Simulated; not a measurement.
The cost of calculations on CH6GeN

CH6GeN has 9 atoms, and is taken here with a charge of +1 and with spin multiplicity 1. A run at the r²SCAN-D4/def2-SVP level (90 basis functions) finished in 1.3 s, on 2 threads of an Arm Neoverse V1.

Neighbour distances: Ge–N 1.77 Å, N–H 1.02 Å, C–H 1.09 to 1.10 Å. No bond of normal length joins CH4 and GeNH2, which come within 2.82 Å. Single points, run with an electronic-structure code. Each run used 2 threads of an Arm Neoverse V1.

Method     Basis                    Energy (hartree)  Wall time  Notes
r²SCAN-D4  def2-SVP (90 functions)  −2172.78691       1.3 s      no search from other starts
HF         STO-3G (34 functions)    −2146.18371       0.16 s

No ratio is drawn from the two times, since the runs differ in settings.

The r²SCAN-D4/def2-SVP run was launched with:
    dft run input.yaml --threads 2 --pin off --max-ram 4350MiB --events-out events.jsonl --progress --plain --runs-dir runs

Each time is the wall time of a single run on a shared host, where other jobs can slow it. The program was a development build of December 2026, and later builds may differ in speed. Unless noted, its times include a search for a lower state from other starts. Results belong to these settings; their convergence is not shown here.
